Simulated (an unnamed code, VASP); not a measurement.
# What r²SCAN cost for Ba2GeS4

The system is a crystal of composition Ba2GeS4. A relaxation of cell and atoms at the r²SCAN+rVV10 level (7 atoms, 4×4×4 k mesh) took 1.8 h in VASP, with 1 MPI rank on an AMD EPYC (Zen 5).

Starting cell: 7 atoms, space group C2/m, edges of 6.530, 6.530 and 5.069 Å, angles of 92.6°, 92.6° and 64.3°, 27.79 Å³ per atom. Relaxation of cell and atoms, computed with VASP 6.6.1. Settings: plane waves to 550 eV with PAW (Ba_sv, Ge_d, S); a 4×4×4 k mesh; no spin polarisation. r²SCAN+rVV10 took 1.8 h with 1 MPI rank on an AMD EPYC (Zen 5). Result: relaxed volume 28.84 Å³/atom, gap 0.85 eV.

The time of r²SCAN+rVV10 includes a first relaxation with PBE, which took 18 min.

Starting cell: 7 atoms, space group P1, edges of 6.516, 6.557 and 5.093 Å, angles of 91.7°, 92.4° and 63.2°, 27.71 Å³ per atom. Relaxation of cell and atoms, computed with the unnamed code. Settings: plane waves to 420 eV with PAW; a 4×4×4 k mesh; no spin polarisation; PBEsol. Result: relaxed volume 27.79 Å³/atom, gap 0.56 eV.

Each step of the r²SCAN+rVV10 run was launched with `mpirun -np 1 vasp_std > vasp.out`.

Times are wall-clock times, each measured once on a shared host, where other jobs can slow it. The unnamed code was a development build of December 2026. Gaps are read on the k mesh, which can miss the band edges. Results belong to these settings; their convergence is not shown here.
